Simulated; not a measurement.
# C5H8S2: results and run times by method

C5H8S2 (SMILES C1CC2(CSC2)S1) has 15 atoms, and is taken here as neutral and with spin multiplicity 1. A run at the r²SCAN-D4/def2-SVP level (146 basis functions) finished in 1.8 s, on 4 threads of an Arm Neoverse V2. Every run below took under ten seconds.

Neighbour distances: C–S 1.83 to 1.84 Å, C–C 1.52 to 1.53 Å, C–H 1.09 Å. Single points, run with an electronic-structure code. Hardware for each run: 4 threads of an Arm Neoverse V2.
- r²SCAN-D4 (def2-SVP, 146 functions; no search from other starts): 1.8 s; energy −991.12156 hartree
- HF (STO-3G, 51 functions): 0.18 s; energy −978.04007 hartree

No cost ratio is given, since the runs differ in settings.

The r²SCAN-D4/def2-SVP run was launched with `dft run input.yaml --threads 4 --pin off --max-ram 7830MiB --events-out events.jsonl --progress --plain --runs-dir runs`.

Each time is the wall time of a single run on a host shared with other jobs, which makes it rough. The times of the program are those of a development build of December 2026. Unless noted, its times include a search for a lower state from other starts. Results belong to these settings; their convergence is not shown here.
